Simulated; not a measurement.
# CH7FN2Si at 2 levels of theory: results, times and hardware

CH7FN2Si (SMILES C[NH2+][SiH-](=N)F) has 12 atoms, and is taken here as neutral and with spin multiplicity 1. A run at the r²SCAN-D4/def2-SVP level (109 basis functions) finished in 2.1 s, on 2 threads of an Arm Neoverse V1.

Neighbour distances include: Si–F 1.64 Å, Si–N 1.62 to 1.93 Å, C–N 1.45 Å, Si–H 1.46 Å. Single points, computed with an electronic-structure code. Each run used 2 threads of an Arm Neoverse V1.

| Method | Basis | Energy (hartree) | Wall time | Notes |
| --- | --- | --- | --- | --- |
| r²SCAN-D4 | def2-SVP (109 functions) | −540.76604 | 2.1 s | no search from other starts |
| HF | STO-3G (36 functions) | −532.50359 | 0.18 s |  |

No ratio is drawn from the two times, since the runs differ in settings.

The r²SCAN-D4/def2-SVP run was launched with `dft run input.yaml --threads 2 --pin off --max-ram 4350MiB --events-out events.jsonl --progress --plain --runs-dir runs`.

Times are wall-clock times, each measured once on a shared host, where other jobs can slow it. The program was a development build of December 2026, and later builds may differ in speed. Unless noted, its times include a search for a lower state from other starts. Results belong to these settings; their convergence is not shown here.
